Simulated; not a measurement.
# How long does r²SCAN take for CH2NaOSn?

CH2NaOSn has 6 atoms, and is taken here with a charge of −1 and with spin multiplicity 1. A run at the r²SCAN-D4/def2-SVPD level (109 basis functions) took 1.9 s, on 2 threads of an Intel Xeon at 2.7 GHz. Every run below took under ten seconds.

Neighbour distances include: Na–Sn 3.59 Å, Sn–C 2.08 Å, Na–O 2.10 Å, Na–C 2.48 Å. Single points, run with an electronic-structure code. Each run used 2 threads of an Intel Xeon at 2.7 GHz.
- r²SCAN-D4 (def2-SVPD, 109 functions; no search from other starts; core potential): 1.9 s; energy −490.93973 hartree
- HF (STO-3G, 48 functions): 0.77 s; energy −6235.22135 hartree

No ratio is drawn from the two times, since the runs differ in settings.

The r²SCAN-D4/def2-SVPD run was launched with `dft run input.yaml --threads 2 --pin off --max-ram 4350MiB --events-out events.jsonl --progress --plain --runs-dir runs`.

Each time is the wall time of a single run on a host shared with other jobs, which makes it rough. The times of the program are those of a development build of December 2026. Unless noted, its times include a search for a lower state from other starts. The results hold for the settings shown, and need not be converged.
